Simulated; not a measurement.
# C6H6GeN2O2: results and run times by method

C6H6GeN2O2 has 17 atoms, and is taken here with a charge of +1 and with spin multiplicity 2. A run at the B3LYP-D4/def2-TZVP level (394 basis functions) finished in 5.0 min, on 4 threads of an Arm Neoverse N1, building on an earlier run. Every run below took under ten minutes.

Neighbour distances include: Ge–N 1.85 Å, Ge–C 1.94 Å, C–O 1.18 Å, C–N 1.22 Å. Single points, computed with an electronic-structure code. Settings: def2-TZVP (394 functions); unrestricted; no search from other starts. Each run used 4 threads of an Arm Neoverse N1.
- PBE-D4 (started from an earlier run): 64 s; energy −2568.21211 hartree
- B3LYP-D4 (started from an earlier run): 5.0 min; energy −2569.13594 hartree
- PBE0-D4: 6.3 min; energy −2568.24112 hartree

No ratio to PBE-D4 is drawn for B3LYP-D4 or PBE0-D4, because of different settings or a start from an earlier run.

The B3LYP-D4 run was launched with `dft run in.yaml --threads 4 --pin off --events-out ev --progress --plain --max-ram 6963MiB`.

Times are wall-clock times, each measured once on a shared host, where other jobs can slow it. The times of the program are those of a development build of December 2026. Results belong to these settings; their convergence is not shown here.
